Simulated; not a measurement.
# What PBE and HSE06 cost for Ga3BSb4

The system is a crystal of composition Ga3BSb4. A run at the HSE06 level (8 atoms, 4×2×2 k mesh) needed 81 s, on 4 threads of an Intel Xeon Platinum 8581C (Emerald Rapids).

Cell: 8 atoms, space group Amm2, edges of 4.177, 7.270 and 7.270 Å, angles of 70.4°, 90° and 90°, 26.00 Å³ per atom. Single points with forces, stress and bands on a path, computed with an electronic-structure code. Settings: no spin polarisation. Hardware for each run: 4 threads of an Intel Xeon Platinum 8581C (Emerald Rapids).

| Method | Basis | k mesh | Gap (eV) | Pressure (GPa) | Largest force (eV/Å) | Wall time | Notes |
| --- | --- | --- | --- | --- | --- | --- | --- |
| PBE | PAW, 420 eV | 6×4×4 | none | 1.8 | 0.178 | 11 s |  |
| r²SCAN | PAW, 500 eV | 6×4×4 | 0.08 | 0.0 | 0.000 | 11 s | also fields on a grid |
| HSE06 | PAW, 420 eV | 4×2×2 | 0.20 | −0.2 | 0.192 | 81 s |  |

No ratio to PBE is drawn for r²SCAN or HSE06, since the runs differ in settings.

Starting cell: 8 atoms, space group Amm2, edges of 4.224, 7.344 and 7.344 Å, angles of 70.4°, 90° and 90°, 26.83 Å³ per atom. Relaxation of cell and atoms, computed with an electronic-structure code. Settings: plane waves to 500 eV with PAW; a 6×4×4 k mesh; no spin polarisation. r²SCAN took 47 s on 4 threads of an Intel Xeon Platinum 8581C (Emerald Rapids). Result: relaxed volume 26.00 Å³/atom, gap 0.08 eV.

The HSE06 run was launched with `dft run input.yaml --threads 4 --pin off --max-ram 6451MiB --backend cpu --events-out ev --progress --plain --runs-dir out`.

Times are wall-clock times, each measured once on a host shared with other jobs, which makes it rough. The program was a development build of December 2026, and later builds may differ in speed. Gaps are read on the k mesh, which can miss the band edges. Results belong to these settings; their convergence is not shown here.
